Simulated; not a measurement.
# Timings for C5H3BrOS: r²SCAN, CCSD(T) and more

C5H3BrOS (SMILES O=Cc1ccc(Br)s1) has 11 atoms, and is taken here as neutral and with spin multiplicity 1. A run at the CCSD(T)/def2-SVP level (149 basis functions) took 2.3 min, on 2 threads of an AMD EPYC (Zen 3). Every run below took under five minutes.

Neighbour distances include: C–Br 1.88 Å, C–S 1.73 to 1.75 Å, C–O 1.21 Å, C–C 1.38 to 1.46 Å. Single points, run with an electronic-structure code. Hardware for each run: 2 threads of an AMD EPYC (Zen 3).

| Method | Basis | Energy (hartree) | Correlation energy (hartree) | Wall time | Notes |
| --- | --- | --- | --- | --- | --- |
| MP2 | def2-TZVPP (318 functions) | −3237.43672 | −1.46172 | 37 s | 20 frozen orbitals |
| CCSD(T) | def2-SVP (149 functions) | −3236.48228 | −1.26833 | 2.3 min | 20 frozen orbitals |

No ratio is drawn from the two times, since the runs differ in settings.

Another geometry was used too. Neighbour distances include: C–Br 1.87 Å, C–S 1.72 to 1.74 Å, C–O 1.21 Å, C–C 1.37 to 1.44 Å. Single point, run with an electronic-structure code. Settings: def2-SVP (149 functions); no search from other starts. r²SCAN-D4 took 6.3 s on 2 threads of an AMD EPYC (Zen 3). Result: energy −3239.07638 hartree, HOMO–LUMO gap 3.38 eV.

The CCSD(T)/def2-SVP run was launched with `dft run input.yaml --threads 2 --pin off --max-ram 5220MiB --events-out events.jsonl --progress --plain --runs-dir runs`.

Times are wall-clock times, each measured once on a host shared with other jobs, which makes it rough. The program was a development build of December 2026, and later builds may differ in speed. Unless noted, its times include a search for a lower state from other starts. Results belong to these settings; their convergence is not shown here.
